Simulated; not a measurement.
# How long does CCSD(T) take for C2H6O4?

C2H6O4 (SMILES OC(O)C(O)O) has 12 atoms, and is taken here as neutral and with spin multiplicity 1. A run at the CCSD(T)/def2-SVP level (114 basis functions) needed 32 s, on 2 threads of an Intel Xeon at 2.5 GHz (Skylake/Cascade Lake).

Neighbour distances: C–O 1.37 to 1.41 Å, C–C 1.53 Å, O–H 0.96 to 0.97 Å, C–H 1.10 to 1.11 Å. Single points, computed with an electronic-structure code. Each run used 2 threads of an Intel Xeon at 2.5 GHz (Skylake/Cascade Lake).

| Method | Basis | Energy (hartree) | Correlation energy (hartree) | Wall time | Notes |
| --- | --- | --- | --- | --- | --- |
| MP2 | def2-TZVPP (270 functions) | −380.14207 | −1.29968 | 17 s | 6 frozen orbitals |
| CCSD(T) | def2-SVP (114 functions) | −379.46857 | −1.08544 | 32 s | 6 frozen orbitals |

No cost ratio is given, since the runs differ in settings.

Another geometry was used too. Neighbour distances: C–O 1.39 Å, C–C 1.54 Å, O–H 0.96 Å, C–H 1.11 Å. Single point, run with an electronic-structure code. Settings: def2-SVP (114 functions); no search from other starts. r²SCAN-D4 took 3.9 s on 2 threads of an Intel Xeon at 2.5 GHz (Skylake/Cascade Lake). Result: energy −380.22331 hartree.

The CCSD(T)/def2-SVP run was launched with `dft run input.yaml --threads 2 --pin off --max-ram 4350MiB --events-out events.jsonl --progress --plain --runs-dir runs`.

Times are wall-clock times, each measured once on a shared host, where other jobs can slow it. The program was a development build of December 2026, and later builds may differ in speed. Unless noted, its times include a search for a lower state from other starts. The results hold for the settings shown, and need not be converged.
